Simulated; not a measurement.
# What HF and r²SCAN cost for NaMgPH2

NaMgPH2 has 5 atoms, and is taken here as neutral and with spin multiplicity 1. A run at the r²SCAN-D4/def2-SVP level (61 basis functions) needed 1.8 s, on 1 thread of an Arm Neoverse V2. Every run below took under ten seconds.

Neighbour distances include: Mg–P 2.32 Å, Na–P 2.86 Å, Na–Mg 2.95 Å, P–H 1.40 Å. Single points, computed with an electronic-structure code. Hardware for each run: 1 thread of an Arm Neoverse V2.

| Method | Basis | Energy (hartree) | Wall time | Notes |
| --- | --- | --- | --- | --- |
| r²SCAN-D4 | def2-SVP (61 functions) | −704.53416 | 1.8 s | no search from other starts |
| HF | STO-3G (29 functions) | −694.83494 | 0.12 s |  |

No ratio is drawn from the two times, since the runs differ in settings.

The r²SCAN-D4/def2-SVP run was launched with `dft run input.yaml --threads 1 --pin off --max-ram 2610MiB --events-out events.jsonl --progress --plain --runs-dir runs`.

Each time is the wall time of a single run on a shared host, where other jobs can slow it. The times of the program are those of a development build of December 2026. Unless noted, its times include a search for a lower state from other starts. The results hold for the settings shown, and need not be converged.
